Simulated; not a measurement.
# Timings for CH4Al2S: PBE, CCSD(T) and more

CH4Al2S has 8 atoms, and is taken here as neutral and with spin multiplicity 1. A run at the CCSD(T)/def2-TZVPP level (213 basis functions) took 64 s, on 2 threads of an Arm Neoverse V1.

Neighbour distances include: Al–S 2.20 Å, Al–Al 2.73 Å, Al–C 1.99 Å, C–H 1.10 Å. No bond of normal length joins CH2Al2S and H2, which come within 3.21 Å. Single points, run with an electronic-structure code. Settings: def2-TZVPP (213 functions). Each run used 2 threads of an Arm Neoverse V1.

| Method | Energy (hartree) | Correlation energy (hartree) | HOMO–LUMO gap (eV) | Wall time | Notes |
| --- | --- | --- | --- | --- | --- |
| PBE-D4 | −923.12667 | – | – | 3.2 s |  |
| r²SCAN-D4 | −923.51151 | – | – | 7.0 s |  |
| B3LYP-D4 | −923.68967 | – | – | 4.2 s |  |
| PBE0-D4 | −923.19915 | – | 2.64 | 4.7 s |  |
| ωB97M-V | −923.52534 | – | – | 15 s |  |
| CCSD(T) | −922.17794 | −0.59834 | – | 64 s | 16 frozen orbitals |

At the same numerical settings on the same kind of machine, r²SCAN-D4 took about 2.2 times as long as PBE-D4, ωB97M-V about 4.6 times and CCSD(T) about 20 times.

The CCSD(T) run was launched with `dft run in.yaml --threads 2 --pin off --events-out ev --progress --plain --max-ram 4352MiB`.

Each time is the wall time of a single run on a shared host, where other jobs can slow it. The times of the program are those of a development build of December 2026. Unless noted, its times include a search for a lower state from other starts. The results hold for the settings shown, and need not be converged.
